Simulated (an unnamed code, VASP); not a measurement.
CsTmF3 at 2 levels of theory: results, times and hardware

The system is a crystal of composition CsTmF3. A run at the r²SCAN+U level (5 atoms, 4×4×4 shifted k mesh) took 48 min in VASP, with 4 MPI ranks on an Intel Xeon Platinum 8375C (Ice Lake).

Cell: 5 atoms, space group Pm-3m, edges of 4.766 Å, angles of 90°, 21.65 Å³ per atom. Single point with forces, stress, bands on a path, DOS, Bader charges, populations and fields on a grid, run with the unnamed code. Settings: plane waves to 420 eV with PAW; a 5×5×5 k mesh; spin-polarised; symmetry off; started from an earlier run; PBE. Result: no gap, pressure −1.9 GPa, net moment 1.11 μB.

Another cell: 5 atoms, space group Pm-3m, edges of 4.773 Å, angles of 90°, 21.75 Å³ per atom. Single point with populations and fields on a grid, computed with VASP 6.6.1. Settings: plane waves to 800 eV with PAW (Cs_sv, F, Tm); a 4×4×4 shifted k mesh; spin-polarised; symmetry off. r²SCAN+U (U = 6.6 eV on Tm) took 48 min with 4 MPI ranks on an Intel Xeon Platinum 8375C (Ice Lake). Result: gap 1.37 eV, pressure −4.7 GPa, net moment 1.00 μB.

The time of r²SCAN+U includes a first step with PBE, which took 22 min.

Each step of the r²SCAN+U run was launched with:
    mpirun -np 4 vasp_std > vasp.out

Times are wall-clock times, each measured once on a shared host, where other jobs can slow it. The unnamed code was a development build of December 2026. Gaps are read on the k mesh, which can miss the band edges. Some runs may not have reached the lowest state. Results belong to these settings; their convergence is not shown here.
